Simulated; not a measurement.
# What PBE and CCSD(T) cost for AgCl2

AgCl2 has 3 atoms, and is taken here as neutral and with spin multiplicity 2. A run at the CCSD(T)/def2-TZVPPD level (158 basis functions) took 40 s, on 4 threads of an AMD EPYC 7B13 (Zen 3), building on an earlier run. Every run below took under a minute.

Neighbour distances: Ag–Cl 2.36 Å. Single points, computed with an electronic-structure code. Settings: unrestricted; no search from other starts; core potential; started from an earlier run. Each run used 4 threads of an AMD EPYC 7B13 (Zen 3).

| Method | Basis | Energy (hartree) | Correlation energy (hartree) | Wall time | Notes |
| --- | --- | --- | --- | --- | --- |
| PBE-D4 | def2-TZVPD (132 functions) | −1067.09290 | – | 4.8 s |  |
| r²SCAN-D4 | def2-TZVPD (132 functions) | −1067.43832 | – | 12 s |  |
| PBE0-D4 | def2-TZVPD (132 functions) | −1067.12951 | – | 4.4 s |  |
| CCSD(T) | def2-TZVPPD (158 functions) | −1066.23177 | −1.08089 | 40 s | 10 frozen orbitals |

No ratio to PBE-D4/def2-TZVPD is drawn for r²SCAN-D4/def2-TZVPD, PBE0-D4/def2-TZVPD or CCSD(T)/def2-TZVPPD, because of different settings or a start from an earlier run. The T1 diagnostic reaches 0.052, so coupled cluster is less dependable here than usual.

The CCSD(T)/def2-TZVPPD run was launched with `dft run in.yaml --threads 4 --pin off --events-out ev --progress --plain --max-ram 3916MiB`.

Each time is the wall time of a single run on a host shared with other jobs, which makes it rough. The program was a development build of December 2026, and later builds may differ in speed. The results hold for the settings shown, and need not be converged.
